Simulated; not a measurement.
# Timings for Ag2F2: PBE, PBE0 and more

Ag2F2 has 4 atoms, and is taken here with a charge of −1 and with spin multiplicity 2. A run at the PBE0-D4/def2-TZVPD level (160 basis functions) finished in 3.5 s, on 4 threads of an Arm Neoverse V1, building on an earlier run. Every run below took under ten seconds.

Neighbour distances: Ag–Ag 2.90 Å, Ag–F 2.20 Å. Single points, run with an electronic-structure code. Settings: def2-TZVPD (160 functions); unrestricted; no search from other starts; core potential; started from an earlier run. Hardware for each run: 4 threads of an Arm Neoverse V1.
- PBE-D4: 2.4 s; energy −493.68568 hartree
- r²SCAN-D4: 6.5 s; energy −493.86015 hartree
- PBE0-D4: 3.5 s; energy −493.63129 hartree

No ratio to PBE-D4 is drawn for r²SCAN-D4 or PBE0-D4, because of a start from an earlier run. The highest filled level lies above zero in at least one run, where the extra charge is then held only by the finite basis.

The PBE0-D4 run was launched with `dft run in.yaml --threads 4 --pin off --events-out ev --progress --plain --max-ram 3916MiB`.

Times are wall-clock times, each measured once on a shared host, where other jobs can slow it. The times of the program are those of a development build of December 2026. Results belong to these settings; their convergence is not shown here.
